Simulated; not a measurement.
CH7BOS: results and run times by method

CH7BOS has 11 atoms, and is taken here as neutral and with spin multiplicity 1. A run at the CCSD(T)/def2-TZVPP level (233 basis functions) needed 1.8 min, on 4 threads of an Arm Neoverse V1. Every run below took under five minutes.

Neighbour distances include: C–O 1.41 Å, B–O 1.35 Å, S–H 1.34 Å, C–H 1.09 Å. No bond of normal length joins CH5BO and H2S, which come within 3.01 Å. The geometry need not be a minimum. Single points, run with an electronic-structure code. Each one ran with 4 threads of an Arm Neoverse V1.

Method     Basis                       Energy (hartree)  Correlation energy (hartree)  HOMO–LUMO gap (eV)  Wall time  Notes
BLYP-D4    def2-TZVPP (233 functions)  −540.62254        –                             –                   1.8 s
PBE-D4     def2-TZVPP (233 functions)  −540.30978        –                             –                   1.8 s
B97M-V     def2-TZVPP (233 functions)  −540.55190        –                             –                   8.0 s
r²SCAN-D4  def2-TZVPP (233 functions)  −540.55514        –                             –                   3.4 s
HF         STO-3G (31 functions)       −532.87739        –                             –                   0.10 s
B3LYP-D4   def2-TZVPP (233 functions)  −540.71153        –                             –                   2.2 s
PBE0-D4    def2-TZVPP (233 functions)  −540.35905        –                             7.76                2.5 s
ωB97M-V    def2-TZVPP (233 functions)  −540.57070        –                             –                   7.5 s
B2PLYP     def2-TZVPP (233 functions)  −540.42236        –                             –                   5.5 s      8 frozen orbitals
MP2        def2-QZVPP (451 functions)  −539.89868        −0.76877                      –                   23 s       8 frozen orbitals
RPA@PBE    def2-TZVPP (233 functions)  −540.28693        −1.22350                      –                   4.5 s      8 frozen orbitals
CCSD(T)    def2-TZVPP (233 functions)  −539.90750        −0.79613                      –                   1.8 min    8 frozen orbitals

On like hardware and at like settings, B2PLYP/def2-TZVPP took about 3.0 times as long as PBE-D4/def2-TZVPP, RPA@PBE/def2-TZVPP about 2.5 times and CCSD(T)/def2-TZVPP about 58 times. No ratio to PBE-D4/def2-TZVPP is drawn for MP2/def2-QZVPP, since the runs differ in settings.

The CCSD(T)/def2-TZVPP run was launched with:
    dft run in.yaml --threads 4 --pin off --events-out ev --progress --plain --max-ram 9574MiB

Times are wall-clock times, each measured once on a shared host, where other jobs can slow it. The times of the program are those of a development build of December 2026. Unless noted, its times include a search for a lower state from other starts. The results hold for the settings shown, and need not be converged.
